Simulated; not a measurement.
# The cost of calculations on Al2P2

The system is an interface cell of composition Al2P2. A run at the HSE06+SOC level (4 atoms, 4×3×4 k mesh) took 6.8 s, on one NVIDIA GB300 GPU and 8 threads of an Arm Neoverse V2. Every run below took under ten seconds.

Cell: 4 atoms, edges of 3.868, 5.470 and 3.869 Å, angles of 90°. Single point with forces, populations and analysis of states, run with an electronic-structure code. Settings: plane waves to 420 eV with PAW; a 4×3×4 k mesh; noncollinear spin. HSE06+SOC took 6.8 s on one NVIDIA GB300 GPU and 8 threads of an Arm Neoverse V2. Result: gap 2.25 eV.

Another structure of this composition, at the start: 4 atoms, edges of 3.868, 5.470 and 3.868 Å, angles of 90°. Relaxation of the atoms and part of the cell, computed with an electronic-structure code. Further output: populations. Settings: plane waves to 420 eV with PAW; a 6×4×6 k mesh; no spin polarisation. PBEsol took 2.4 s on one NVIDIA GB300 GPU and 8 threads of an Arm Neoverse V2. Result: gap 1.45 eV.

Each time is the wall time of a single run on a shared host, where other jobs can slow it. Other jobs may have used the GPU too. The program was a development build of December 2026, and later builds may differ in speed. With spin, its times can include a search for a lower state. Gaps lie between the cell's highest filled and lowest empty level on the k mesh. The results hold for the settings shown, and need not be converged.
